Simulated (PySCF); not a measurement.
# C4H8NO3S at 2 levels of theory: results, times and hardware

C4H8NO3S (SMILES CN=CCCS(=O)(=O)[O-]) has 17 atoms, and is taken here with a charge of −1 and with spin multiplicity 1. A TDDFT calculation at the B3LYP/def2-SVPD level (260 basis functions) needed 35 s in PySCF, on 1 thread of an Arm Neoverse V1. Every run below took under a minute.

Neighbour distances include: S–O 1.46 Å, C–S 1.85 Å, C–N 1.26 to 1.43 Å, C–C 1.48 to 1.51 Å. TDDFT calculations with polarisability, run with PySCF 2.14.0 (with in-house routines). Settings: def2-SVPD (260 functions); density fitting. Hardware for each run: 1 thread of an Arm Neoverse V1.

| Method | Lowest singlet excitation (eV) | HOMO–LUMO gap (eV) | Wall time | Notes |
| --- | --- | --- | --- | --- |
| B3LYP | 4.72 | 5.49 | 35 s | 1 singlet and 2 triplets |
| PBE0 | 4.98 | 6.02 | 54 s | 6 singlets and 2 triplets |

No ratio is drawn from the two times, since the runs differ in settings.

Times are wall-clock times, each measured once on a host shared with other jobs, which makes it rough. Results belong to these settings; their convergence is not shown here.
